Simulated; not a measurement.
# CH7N at 10 levels of theory: results, times and hardware

CH7N (SMILES C.N) has 9 atoms, and is taken here as neutral and with spin multiplicity 1. A run at the CCSD(T)/def2-TZVPPD level (193 basis functions) needed 27 s, on 2 threads of an Arm Neoverse V2. Every run below took under a minute.

Neighbour distances: N–H 1.01 Å, C–H 1.09 Å. No bond of normal length joins NH3 and CH4, which come within 2.76 Å. Single points, computed with an electronic-structure code. Each run used 2 threads of an Arm Neoverse V2.

| Method | Basis | Energy (hartree) | Correlation energy (hartree) | HOMO–LUMO gap (eV) | Wall time | Notes |
| --- | --- | --- | --- | --- | --- | --- |
| PBE-D4 | def2-TZVPPD (193 functions) | −96.97928 | – | – | 1.6 s |  |
| revPBE-D4 | def2-TZVPPD (193 functions) | −97.09517 | – | – | 1.2 s |  |
| B97M-V | def2-TZVPPD (193 functions) | −97.10467 | – | – | 4.8 s |  |
| r²SCAN-D4 | def2-TZVPPD (193 functions) | −97.05175 | – | – | 2.2 s |  |
| B3LYP-D4 | def2-TZVPPD (193 functions) | −97.13199 | – | – | 1.7 s |  |
| HSE06-D4 | def2-TZVPPD (193 functions) | −96.98817 | – | – | 2.2 s |  |
| PBE0-D4 | def2-TZVPPD (193 functions) | −96.99453 | – | 7.77 | 1.4 s |  |
| B2PLYP | def2-TZVPPD (193 functions) | −97.02603 | – | – | 2.5 s | 2 frozen orbitals |
| MP2 | def2-QZVPPD (357 functions) | −96.90317 | −0.46273 | – | 9.0 s | 2 frozen orbitals |
| CCSD(T) | def2-TZVPPD (193 functions) | −96.91863 | −0.48298 | – | 27 s | 2 frozen orbitals |

At the same numerical settings on the same kind of machine, PBE0-D4/def2-TZVPPD took about 0.89 times as long as PBE-D4/def2-TZVPPD, B2PLYP/def2-TZVPPD about 1.6 times and CCSD(T)/def2-TZVPPD about 16 times. A ratio under one can come from fewer iterations or a quieter host. No ratio to PBE-D4/def2-TZVPPD is drawn for MP2/def2-QZVPPD, since the runs differ in settings.

The CCSD(T)/def2-TZVPPD run was launched with `dft run in.yaml --threads 2 --pin off --events-out ev --progress --plain --max-ram 5222MiB`.

Each time is the wall time of a single run on a host shared with other jobs, which makes it rough. The program was a development build of December 2026, and later builds may differ in speed. Unless noted, its times include a search for a lower state from other starts. The results hold for the settings shown, and need not be converged.
